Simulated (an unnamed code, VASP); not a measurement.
# How long does HSE06 take for C31P?

The system is a supercell of composition C31P. A run at the HSE06 level (32 atoms, 1×1×1 k mesh) needed 2.2 min in VASP, on one NVIDIA H100 GPU and 1 MPI rank on an AMD EPYC 7R13 (Zen 3).

Cell: 32 atoms, edges of 6.186 Å, angles of 109.5°, 5.70 Å³ per atom. Single points with forces, computed with the unnamed code. Settings: a 1×1×1 shifted k mesh; spin-polarised; total moment held. Each one ran with one NVIDIA H100 GPU and 2 threads of an AMD EPYC 7R13 (Zen 3).
- LDA (plane waves to 420 eV with PAW (an earlier set)): gap 0.48 eV, largest force 0.140 eV/Å, net moment 1.00 μB
- PBE (plane waves to 550 eV with PAW (an earlier set)): gap 0.66 eV, largest force 0.019 eV/Å, net moment 1.00 μB
- r²SCAN (plane waves to 500 eV with PAW (an earlier set)): gap 0.99 eV, largest force 0.261 eV/Å, net moment 1.00 μB

No ratio to PBE is drawn for r²SCAN, since the runs differ in settings. A busy host probably lengthened the run of PBE.

Another structure of this composition: 32 atoms, edges of 6.186 Å, angles of 109.5°, 5.69 Å³ per atom. Single point with forces, stress and populations, run with VASP 6.6.1. Settings: plane waves to 520 eV with PAW (C, P); a 1×1×1 k mesh; spin-polarised; total moment held. HSE06 (PRECFOCK = Fast) took 2.2 min on one NVIDIA H100 GPU and 1 MPI rank on an AMD EPYC 7R13 (Zen 3). Result: pressure 13.4 GPa, largest force 1.840 eV/Å, net moment 1.00 μB.

The forces show that the atoms are well away from equilibrium. The time of HSE06 includes a first step with PBE, which took 34 s.

Each step of the HSE06 run was launched with `mpirun -np 1 vasp_gam > vasp.out`.

Each time is the wall time of a single run on a shared host, where other jobs can slow it. Other jobs may have used the GPU too. The unnamed code was a development build of December 2026. Gaps lie between the cell's highest filled and lowest empty level on the k mesh. The 1×1×1 mesh is coarse, and a denser one would cost more. Results belong to these settings; their convergence is not shown here.
